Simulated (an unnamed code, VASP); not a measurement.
# The cost of calculations on YbFe2Si2

The system is a crystal of composition YbFe2Si2. A run at the r²SCAN level (5 atoms, 5×5×5 k mesh) finished in 6.4 s in the unnamed code, on 1 thread of an AMD EPYC 9R45 (Zen 5).

Cell: 5 atoms, space group I4/mmm, edges of 3.803, 3.803 and 5.749 Å, angles of 70.7°, 70.7° and 90°, 14.70 Å³ per atom. Single point with forces and stress, run with VASP 6.6.1. Settings: plane waves to 600 eV with PAW (Fe, Si, Yb); a 6×6×6 k mesh; no spin polarisation; PBE. Result: no gap, pressure −0.4 GPa, largest force 0.403 eV/Å.

Another cell: 5 atoms, space group I4/mmm, edges of 3.950, 3.950 and 5.518 Å, angles of 69°, 69° and 90°, 14.85 Å³ per atom. Single point with forces, stress and fields on a grid, computed with the unnamed code. Settings: plane waves to 500 eV with PAW; a 5×5×5 k mesh; no spin polarisation. r²SCAN took 6.4 s on 1 thread of an AMD EPYC 9R45 (Zen 5). Result: no gap, pressure −4.5 GPa, largest force 1.603 eV/Å.

The forces show that the atoms are well away from equilibrium.

The r²SCAN run was launched with `dft run input.yaml --threads 1 --pin off --max-ram 2560MiB --backend cpu --events-out ev --progress --plain --runs-dir out`.

Each time is the wall time of a single run on a shared host, where other jobs can slow it. The unnamed code was a development build of December 2026, and later builds may differ in speed. Results belong to these settings; their convergence is not shown here.
